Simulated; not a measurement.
# How long does r²SCAN take for C2H2FGaMg?

C2H2FGaMg has 7 atoms, and is taken here as neutral and with spin multiplicity 1. A run at the r²SCAN-D4/def2-SVP level (102 basis functions) finished in 1.9 s, on 2 threads of an Arm Neoverse V2. Every run below took under ten seconds.

Neighbour distances include: Ga–C 2.16 Å, Mg–F 1.71 Å, Mg–C 2.34 to 2.50 Å, C–C 1.22 Å. Single points, computed with an electronic-structure code. Hardware for each run: 2 threads of an Arm Neoverse V2.
- r²SCAN-D4 (def2-SVP, 102 functions; no search from other starts): 1.9 s; energy −2301.59053 hartree
- HF (STO-3G, 44 functions): 1.1 s; energy −2271.85955 hartree

No ratio is drawn from the two times, since the runs differ in settings.

The r²SCAN-D4/def2-SVP run was launched with `dft run input.yaml --threads 2 --pin off --max-ram 4350MiB --events-out events.jsonl --progress --plain --runs-dir runs`.

Each time is the wall time of a single run on a host shared with other jobs, which makes it rough. The times of the program are those of a development build of December 2026. Unless noted, its times include a search for a lower state from other starts. The results hold for the settings shown, and need not be converged.
